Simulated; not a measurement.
# GeSi72N95 at 2 levels of theory: results, times and hardware

The system is a supercell of composition GeSi72N95 with a charge of −1 per cell. A run at the HSE06 level (168 atoms, 1×1×1 shifted k mesh) took 68 s, on one NVIDIA GB200 GPU and 8 threads of an Arm Neoverse V2. Every run below took under five minutes.

Cell: 168 atoms, edges of 15.249, 15.249 and 8.731 Å, angles of 90°, 90° and 120°, 10.47 Å³ per atom. Single point with forces, populations and analysis of states, run with an electronic-structure code. Settings: plane waves to 420 eV with PAW; a 1×1×1 shifted k mesh; no spin polarisation; symmetry off. HSE06 took 68 s on one NVIDIA GB200 GPU and 8 threads of an Arm Neoverse V2. Result: gap 4.00 eV, largest force 0.203 eV/Å.

Starting cell: 168 atoms, edges of 15.249, 15.249 and 8.731 Å, angles of 90°, 90° and 120°, 10.47 Å³ per atom. Its atoms' positions may differ from those above. Relaxation of the atoms, run with an electronic-structure code. Further output: populations. Settings: plane waves to 420 eV with PAW; a 1×1×1 shifted k mesh; no spin polarisation; symmetry off. PBEsol took 16 s on one NVIDIA GB200 GPU and 8 threads of an Arm Neoverse V2. Result: gap 2.88 eV.

The HSE06 run was launched with `dft run in.yaml --threads 8 --pin off --max-ram 118750MiB --runs-dir r --events-out ev --progress --plain --backend cuda --devices 0, --max-vram 170GiB`.

Each time is the wall time of a single run on a host shared with other jobs, which makes it rough. Other jobs may have used the GPU too. The program was a development build of December 2026, and later builds may differ in speed. Gaps lie between the cell's highest filled and lowest empty level on the k mesh. The 1×1×1 mesh is coarse, and a denser one would cost more. Results belong to these settings; their convergence is not shown here.
